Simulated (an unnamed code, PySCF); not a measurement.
# C2H9BSi at 13 levels of theory: results, times and hardware

C2H9BSi (SMILES CB(C)[SiH3]) has 13 atoms, and is taken here as neutral and with spin multiplicity 1. A run at the CCSD(T)/def2-TZVPP level (261 basis functions) needed 86 s in the unnamed code, on 4 threads of an Arm Neoverse V2.

Neighbour distances: B–Si 2.03 Å, B–C 1.56 Å, Si–H 1.49 to 1.50 Å, C–H 1.09 to 1.10 Å. Single points, run with the unnamed code. Each one ran with 4 threads of an Arm Neoverse V2.

| Method | Basis | Energy (hartree) | Correlation energy (hartree) | HOMO–LUMO gap (eV) | Dipole (D) | Wall time | Notes |
| --- | --- | --- | --- | --- | --- | --- | --- |
| LDA | def2-TZVPP (261 functions) | −393.75108 | – | 3.99 | – | 1.0 s |  |
| revPBE-D4 | def2-TZVPP (261 functions) | −395.93704 | – | 4.18 | – | 1.6 s |  |
| B97M-V | def2-TZVPP (261 functions) | −395.94895 | – | 4.71 | – | 7.0 s |  |
| r²SCAN-D4 | def2-TZVPP (261 functions) | −395.90803 | – | 4.68 | 1.40 | 3.5 s | also forces |
| HSE06-D4 | def2-TZVPP (261 functions) | −395.73374 | – | 5.50 | – | 2.4 s |  |
| PBE0-D4 | def2-TZVPP (261 functions) | −395.74870 | – | 6.28 | – | 2.2 s |  |
| r²SCAN0-D4 | def2-TZVPP (261 functions) | −395.89970 | – | 6.61 | – | 3.6 s |  |
| PBE-QIDH | def2-TZVPP (261 functions) | −395.64082 | – | – | – | 4.3 s | 8 frozen orbitals |
| MP2 | def2-QZVPP (511 functions) | −395.27056 | −0.62441 | – | – | 18 s | 8 frozen orbitals |
| RPA@PBE | def2-TZVPP (261 functions) | −395.66033 | −1.07314 | – | – | 3.6 s | 8 frozen orbitals |
| CCSD(T) | def2-TZVPP (261 functions) | −395.30437 | −0.67220 | – | – | 86 s | 8 frozen orbitals |

On like hardware and at like settings, PBE-QIDH/def2-TZVPP took about 4.3 times as long as LDA/def2-TZVPP, RPA@PBE/def2-TZVPP about 3.6 times and CCSD(T)/def2-TZVPP about 86 times. No ratio to LDA/def2-TZVPP is drawn for r²SCAN-D4/def2-TZVPP or MP2/def2-QZVPP, since the runs differ in settings.

Neighbour distances: B–Si 2.03 Å, B–C 1.56 Å, Si–H 1.49 to 1.50 Å, C–H 1.09 to 1.10 Å. Single points, run with PySCF 2.14.0. Each one ran with 1 thread of an Arm Neoverse V1.

| Method | Basis | Energy (hartree) | Correlation energy (hartree) | HOMO–LUMO gap (eV) | Dipole (D) | Notes |
| --- | --- | --- | --- | --- | --- | --- |
| HF | def2-SVP (105 functions) | −394.41756 | – | 12.93 | 1.38 | also forces |
| PBE0 | def2-SVP (105 functions) | −395.52688 | – | 6.33 | 1.47 | also forces |
| MP2 | def2-SVP (105 functions) | −394.89570 | −0.47814 | – | – | 8 frozen orbitals |
| CCSD(T) | 6-31G (58 functions) | −394.83546 | −0.35287 | – | – | 8 frozen orbitals |

The CCSD(T)/def2-TZVPP run was launched with `dft run in.yaml --threads 4 --pin off --events-out ev --progress --plain --max-ram 10444MiB`.

Times are wall-clock times, each measured once on a shared host, where other jobs can slow it. The unnamed code was a development build of December 2026, and later builds may differ in speed. Unless noted, its times include a search for a lower state from other starts. The results hold for the settings shown, and need not be converged.
